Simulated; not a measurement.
# The cost of calculations on WNH2

WNH2 has 4 atoms, and is taken here with a charge of +1 and with spin multiplicity 3, which need not be its ground state. A run at the RPA@PBE/def2-SVP level (56 basis functions) finished in 17 s, on 1 thread of an Arm Neoverse V2. Every run below took under five minutes.

Neighbour distances: W–N 1.81 Å, W–H 2.39 Å, N–H 1.02 to 1.03 Å. Single points, run with an electronic-structure code. Settings: def2-SVP (56 functions); unrestricted; core potential. Hardware for each run: 1 thread of an Arm Neoverse V2.

| Method | Energy (hartree) | Correlation energy (hartree) | Wall time | Notes |
| --- | --- | --- | --- | --- |
| PBE | −122.58782 | – | 12 s |  |
| r²SCAN | −122.62596 | – | 27 s |  |
| HF | −121.65197 | – | 2.9 s |  |
| B3LYP | −122.63966 | – | 18 s |  |
| HSE06 | −122.53957 | – | 13 s |  |
| ωB97M-V | −122.49438 | – | 76 s |  |
| PBE-QIDH | −122.31488 | – | 22 s | 5 frozen orbitals |
| RPA@PBE | −122.07139 | −0.44897 | 17 s | 5 frozen orbitals |

No ratio to PBE is drawn for the higher levels, because of searches for a lower state. ⟨S²⟩ of the unrestricted determinant reaches 2.99, against 2.00 for a pure spin state.

The RPA@PBE run was launched with `dft run in.yaml --threads 1 --pin off --events-out ev --progress --plain --max-ram 2393MiB`.

Each time is the wall time of a single run on a host shared with other jobs, which makes it rough. The times of the program are those of a development build of December 2026. Unless noted, its times include a search for a lower state from other starts. The results hold for the settings shown, and need not be converged.
